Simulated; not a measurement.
# C2H11AlO2Si: results and run times by method

C2H11AlO2Si has 17 atoms, and is taken here as neutral and with spin multiplicity 1. A run at the CCSD(T)/def2-SVP level (147 basis functions) took 30 s, on 4 threads of an Arm Neoverse V1.

Neighbour distances include: Si–O 1.76 to 2.01 Å, Al–O 1.82 to 1.89 Å, Al–C 1.95 to 1.96 Å, Si–H 1.48 to 1.52 Å. Single points, computed with an electronic-structure code. Each one ran with 4 threads of an Arm Neoverse V1.

| Method | Basis | Energy (hartree) | Correlation energy (hartree) | HOMO–LUMO gap (eV) | Dipole (D) | Wall time | Notes |
| --- | --- | --- | --- | --- | --- | --- | --- |
| LDA | def2-TZVPP (362 functions) | −761.36053 | – | 5.05 | – | 3.1 s |  |
| BLYP | def2-TZVPP (362 functions) | −765.36347 | – | – | – | 5.5 s |  |
| B97M-V | def2-TZVPP (362 functions) | −765.28291 | – | 5.64 | – | 22 s |  |
| r²SCAN-D4 | def2-TZVPP (362 functions) | −765.28318 | – | 5.92 | 0.74 | 12 s | also forces |
| HSE06-D4 | def2-TZVPP (362 functions) | −764.93652 | – | 6.49 | – | 9.5 s |  |
| LC-ωPBE | def2-TZVPP (362 functions) | −765.15482 | – | 12.11 | – | 6.5 s |  |
| PBE0-D4 | def2-TZVPP (362 functions) | −764.96267 | – | 7.26 | – | 9.0 s |  |
| PBE-QIDH | def2-TZVPP (362 functions) | −764.75744 | – | – | – | 16 s | 14 frozen orbitals |
| MP2 | def2-TZVPP (362 functions) | −764.04539 | −1.07463 | – | – | 11 s | 14 frozen orbitals |
| RPA@PBE | def2-TZVPP (362 functions) | −764.69065 | −1.79347 | – | – | 17 s | 14 frozen orbitals |
| CCSD(T) | def2-SVP (147 functions) | −763.44665 | −0.94412 | – | – | 30 s | 14 frozen orbitals |

On like hardware and at like settings, PBE-QIDH/def2-TZVPP took about 5.0 times as long as LDA/def2-TZVPP, MP2/def2-TZVPP about 3.5 times and RPA@PBE/def2-TZVPP about 5.3 times. No ratio to LDA/def2-TZVPP is drawn for r²SCAN-D4/def2-TZVPP or CCSD(T)/def2-SVP, since the runs differ in settings.

Another geometry was used too. Neighbour distances include: Si–O 1.69 to 1.88 Å, Al–O 1.93 to 1.96 Å, Al–C 1.84 to 1.93 Å, Si–H 1.47 to 1.66 Å. The geometry need not be a minimum. Single point, run with an electronic-structure code. Settings: STO-3G (49 functions); density fitting. CCSDT (14 frozen orbitals) took 6.5 s on 4 threads of an Arm Neoverse V1. Result: energy −753.87735 hartree, correlation energy −0.35046 hartree.

The CCSD(T)/def2-SVP run was launched with `dft run in.yaml --threads 4 --pin off --events-out ev --progress --plain --max-ram 11315MiB`.

Each time is the wall time of a single run on a shared host, where other jobs can slow it. The program was a development build of December 2026, and later builds may differ in speed. Unless noted, its times include a search for a lower state from other starts. The results hold for the settings shown, and need not be converged.
